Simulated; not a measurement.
# Timings for Al47BN48: PBE, HSE06 and more

The system is a supercell of composition Al47BN48. A run at the HSE06 level (96 atoms, 1×1×1 shifted k mesh) needed 6.0 min, on 7 threads of an Arm Neoverse V2.

Cell: 96 atoms, edges of 9.341, 10.787 and 9.967 Å, angles of 90°, 10.46 Å³ per atom. Single points with forces, populations and analysis of states, computed with an electronic-structure code. Settings: no spin polarisation.

| Method | Basis | k mesh | Gap (eV) | Largest force (eV/Å) | Wall time | Hardware | Notes |
| --- | --- | --- | --- | --- | --- | --- | --- |
| PBE | PAW, 420 eV | 1×1×1 shifted | 5.02 | 0.072 | 4.7 s | 1 × NVIDIA H100 + 4 threads, AMD EPYC 7R13 (Zen 3) | symmetry off |
| r²SCAN | PAW, 500 eV | 1×1×1 shifted | 5.67 | 0.298 | 7.2 s | 1 × NVIDIA H100 + 4 threads, AMD EPYC 7R13 (Zen 3) | symmetry off |
| HSE06 | PAW, 420 eV | 1×1×1 shifted | 6.42 | 0.165 | 6.0 min | 7 threads, Arm Neoverse V2 | symmetry off |
| HSE06 | PAW, 420 eV | 1×1×1 | 5.46 | 0.190 | 26 s | 1 × NVIDIA H100 + 4 threads, AMD EPYC 7R13 (Zen 3) |  |

No ratio to PBE is drawn for r²SCAN, HSE06 (CPU) or HSE06 (GPU), since the runs differ in hardware or settings. The gap is 1.40 eV wider with HSE06 (CPU) than with PBE.

The HSE06 (CPU) run was launched with `dft run in.yaml --threads 7 --pin off --max-ram 13300MiB --runs-dir r --events-out ev --progress --plain`.

Each time is the wall time of a single run on a host shared with other jobs, which makes it rough. Other jobs may have used the GPU too. The program was a development build of December 2026, and later builds may differ in speed. Gaps lie between the cell's highest filled and lowest empty level on the k mesh. The results hold for the settings shown, and need not be converged.
